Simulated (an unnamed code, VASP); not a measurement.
# How long does HSE06 take for Hg6Cd4Te10?

The system is an interface cell of composition Hg6Cd4Te10. A run at the HSE06 level (20 atoms, 4×4×1 k mesh) finished in 46 s in the unnamed code, on one NVIDIA H100 GPU and 4 threads of an AMD EPYC 7R13 (Zen 3).

Cell: 20 atoms, edges of 4.589, 4.589 and 32.594 Å, angles of 90°. Single points with forces, populations and analysis of states, computed with the unnamed code. Settings: a 4×4×1 k mesh; no spin polarisation. Each one ran with one NVIDIA H100 GPU and 4 threads of an AMD EPYC 7R13 (Zen 3).

| Method | Basis | Gap (eV) | Largest force (eV/Å) | Wall time | Notes |
| --- | --- | --- | --- | --- | --- |
| r²SCAN | PAW, 500 eV | 0.07 | 0.027 | 7.6 s | also fields on a grid |
| HSE06 | PAW, 420 eV | 0.45 | 0.021 | 46 s |  |

No ratio is drawn from the two times, since the runs differ in settings.

The cell is the same as above. Single point with forces and stress, run with VASP 6.6.1. Settings: plane waves to 400 eV with PAW (Cd, Hg, Te); a 6×6×1 k mesh; no spin polarisation. PBEsol result: no gap.

The HSE06 run was launched with `dft run in.yaml --threads 4 --pin off --max-ram 42750MiB --runs-dir r --events-out ev --progress --plain --backend cuda --devices 0, --max-vram 37GiB`.

Each time is the wall time of a single run on a shared host, where other jobs can slow it. Other jobs may have used the GPU too. The times of the unnamed code are those of a development build of December 2026. Gaps lie between the cell's highest filled and lowest empty level on the k mesh. The results hold for the settings shown, and need not be converged.
